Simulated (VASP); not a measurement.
Timings for Li3Si2N3: PBE and r²SCAN

The system is a crystal of composition Li3Si2N3. A run at the r²SCAN level (8 atoms, 8×12×6 k mesh) finished in 42 min in VASP, with 1 MPI rank on an Intel Xeon.

Cell: 8 atoms, space group Pm, edges of 4.695, 2.767 and 7.026 Å, angles of 90°, 104.4° and 90°, 11.05 Å³ per atom. Single points with forces and stress, run with VASP 6.6.1. Settings: an 8×12×6 k mesh; no spin polarisation.

Method  Basis                       Gap (eV)  Pressure (GPa)  Largest force (eV/Å)  Wall time  Hardware                      Notes
PBE     PAW (Li_sv, N, Si), 750 eV  none      −0.2            0.017                 8.6 min    1 MPI rank, AMD EPYC (Zen 5)
r²SCAN  PAW (Li_sv, N, Si), 830 eV  0.06      −2.8            0.325                 42 min     1 MPI rank, Intel Xeon        also fields on a grid

No cost ratio is given, since the runs differ in hardware and settings. The time of r²SCAN includes a first step with PBE, which took 9.0 min.

Each step of the r²SCAN run was launched with:
    mpirun -np 1 vasp_std > vasp.out

Each time is the wall time of a single run on a shared host, where other jobs can slow it. Gaps are read on the k mesh, which can miss the band edges. The results hold for the settings shown, and need not be converged.
